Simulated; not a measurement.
# Hf27O54Cl2: results and run times by method

The system is a slab of composition Hf27O54Cl2. A run at the HSE06-D3(BJ) level (83 atoms, 1×1×1 k mesh) took 17 s, on one NVIDIA H100 GPU and 4 threads of an AMD EPYC 7R13 (Zen 3).

Cell: 83 atoms, edges of 10.776, 10.776 and 22.832 Å, angles of 90°, 90° and 60°. Single points, computed with an electronic-structure code. Settings: a 1×1×1 k mesh; no spin polarisation. Each run used one NVIDIA H100 GPU and 4 threads of an AMD EPYC 7R13 (Zen 3).

| Method | Basis | Gap (eV) | Largest force (eV/Å) | Wall time | Notes |
| --- | --- | --- | --- | --- | --- |
| PBE | PAW, 420 eV | 3.25 | 0.627 | 2.7 s | also forces |
| RPBE | PAW, 420 eV | 3.29 | 0.831 | 3.0 s | also forces |
| r²SCAN | PAW, 500 eV | 3.75 | 0.748 | 5.3 s | also forces |
| HSE06-D3(BJ) | PAW, 420 eV | 5.11 | – | 17 s |  |

No ratio to PBE is drawn for r²SCAN or HSE06-D3(BJ), since the runs differ in settings. From PBE to HSE06-D3(BJ) the gap goes from 3.25 to 5.11 eV. The forces show that the atoms are well away from equilibrium.

Times are wall-clock times, each measured once on a shared host, where other jobs can slow it. Other jobs may have used the GPU too. The program was a development build of December 2026, and later builds may differ in speed. Gaps lie between the cell's highest filled and lowest empty level on the k mesh. The results hold for the settings shown, and need not be converged.
